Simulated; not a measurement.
# Timings for AlBSiH3F: PBE, CCSD(T) and more

AlBSiH3F has 7 atoms, and is taken here as neutral and with spin multiplicity 1. A run at the CCSD(T)/def2-TZVPP level (188 basis functions) needed 43 s, on 2 threads of an Arm Neoverse V1. Every run below took under a minute.

Neighbour distances include: Al–Si 2.34 Å, B–Si 2.01 Å, Al–B 2.08 Å, B–F 1.32 Å. Single points, run with an electronic-structure code. Settings: def2-TZVPP (188 functions). Each one ran with 2 threads of an Arm Neoverse V1.
- PBE-D4: 2.3 s; energy −658.03914 hartree
- r²SCAN-D4: 5.5 s; energy −658.34221 hartree
- B3LYP-D4: 3.2 s; energy −658.50481 hartree
- PBE0-D4: 4.3 s; energy −658.08903 hartree, HOMO–LUMO gap 4.77 eV
- ωB97M-V: 11 s; energy −658.36752 hartree
- CCSD(T) (12 frozen orbitals): 43 s; energy −657.34204 hartree, correlation energy −0.61108 hartree

At the same numerical settings on the same kind of machine, r²SCAN-D4 took about 2.4 times as long as PBE-D4, ωB97M-V about 4.5 times and CCSD(T) about 19 times.

The CCSD(T) run was launched with `dft run in.yaml --threads 2 --pin off --events-out ev --progress --plain --max-ram 4352MiB`.

Each time is the wall time of a single run on a host shared with other jobs, which makes it rough. The times of the program are those of a development build of December 2026. Unless noted, its times include a search for a lower state from other starts. The results hold for the settings shown, and need not be converged.
